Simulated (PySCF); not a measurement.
# What B3LYP and PBE0 cost for C5H6F2NO2

C5H6F2NO2 (SMILES FC(F)OC[n+]1ccoc1) has 16 atoms, and is taken here with a charge of +1 and with spin multiplicity 1. An NMR calculation at the PBE0/pcSseg-1 level (200 basis functions) finished in 31 s in PySCF, on 1 thread of an Arm Neoverse V2. Every run below took under a minute.

Neighbour distances include: C–F 1.34 to 1.36 Å, C–O 1.29 to 1.40 Å, C–N 1.33 to 1.46 Å, C–C 1.36 Å. NMR calculations with field gradients, computed with PySCF 2.14.0 (with in-house routines). Settings: density fitting. Each one ran with 1 thread of an Arm Neoverse V2.

| Method | Basis | Mean C shielding (ppm) | Mean H shielding (ppm) | HOMO–LUMO gap (eV) | Wall time |
| --- | --- | --- | --- | --- | --- |
| B3LYP | 6-31G (102 functions) | 76.7 | 25.34 | 6.41 | 13 s |
| PBE0 | pcSseg-1 (200 functions) | 58.6 | 24.10 | 6.77 | 31 s |

No ratio is drawn from the two times, since the runs differ in settings.

Times are wall-clock times, each measured once on a host shared with other jobs, which makes it rough. The results hold for the settings shown, and need not be converged.
